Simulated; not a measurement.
# C5H8: results and run times by method

C5H8 (SMILES [CH]1C[CH+]CC1) has 13 atoms, and is taken here with a charge of +1 and with spin multiplicity 2. A run at the r²SCAN-D4/def2-SVP level (110 basis functions) finished in 4.2 s, on 2 threads of an Arm Neoverse V1.

Neighbour distances: C–C 1.45 to 1.54 Å, C–H 1.07 to 1.10 Å. Single points, run with an electronic-structure code. Settings: unrestricted. Hardware for each run: 2 threads of an Arm Neoverse V1.

| Method | Basis | Energy (hartree) | Wall time | Notes |
| --- | --- | --- | --- | --- |
| r²SCAN-D4 | def2-SVP (110 functions) | −194.70882 | 4.2 s | no search from other starts |
| HF | STO-3G (33 functions) | −191.39083 | 0.28 s |  |

No cost ratio is given, since the runs differ in settings.

The r²SCAN-D4/def2-SVP run was launched with `dft run input.yaml --threads 2 --pin off --max-ram 4350MiB --events-out events.jsonl --progress --plain --runs-dir runs`.

Each time is the wall time of a single run on a shared host, where other jobs can slow it. The program was a development build of December 2026, and later builds may differ in speed. Unless noted, its times include a search for a lower state from other starts. Results belong to these settings; their convergence is not shown here.
